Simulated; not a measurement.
# What r²SCAN and CCSD(T) cost for C4H9NSi

C4H9NSi (SMILES CCC([SiH3])C#N) has 15 atoms, and is taken here as neutral and with spin multiplicity 1. A run at the CCSD(T)/def2-SVP level (133 basis functions) took 9.3 s, on 2 threads of an Intel Xeon 6975P-C (Granite Rapids).

Neighbour distances include: Si–C 1.91 Å, C–N 1.16 Å, C–C 1.45 to 1.54 Å, Si–H 1.49 Å. Single points, computed with an electronic-structure code. Each run used 2 threads of an Intel Xeon 6975P-C (Granite Rapids).
- MP2 (def2-TZVPP, 323 functions; 10 frozen orbitals): 7.2 s; energy −501.16541 hartree, correlation energy −0.98857 hartree
- CCSD(T) (def2-SVP, 133 functions; 10 frozen orbitals): 9.3 s; energy −500.74420 hartree, correlation energy −0.90546 hartree

No ratio is drawn from the two times, since the runs differ in settings.

Another geometry was used too. Neighbour distances include: Si–C 1.93 Å, C–N 1.15 Å, C–C 1.43 to 1.54 Å, Si–H 1.46 Å. Single point, computed with an electronic-structure code. Settings: def2-SVP (133 functions); no search from other starts. r²SCAN-D4 took 1.6 s on 2 threads of an Intel Xeon 6975P-C (Granite Rapids). Result: energy −501.65837 hartree, HOMO–LUMO gap 7.38 eV.

The CCSD(T)/def2-SVP run was launched with `dft run input.yaml --threads 2 --pin off --max-ram 5220MiB --events-out events.jsonl --progress --plain --runs-dir runs`.

Each time is the wall time of a single run on a shared host, where other jobs can slow it. The times of the program are those of a development build of December 2026. Unless noted, its times include a search for a lower state from other starts. The results hold for the settings shown, and need not be converged.
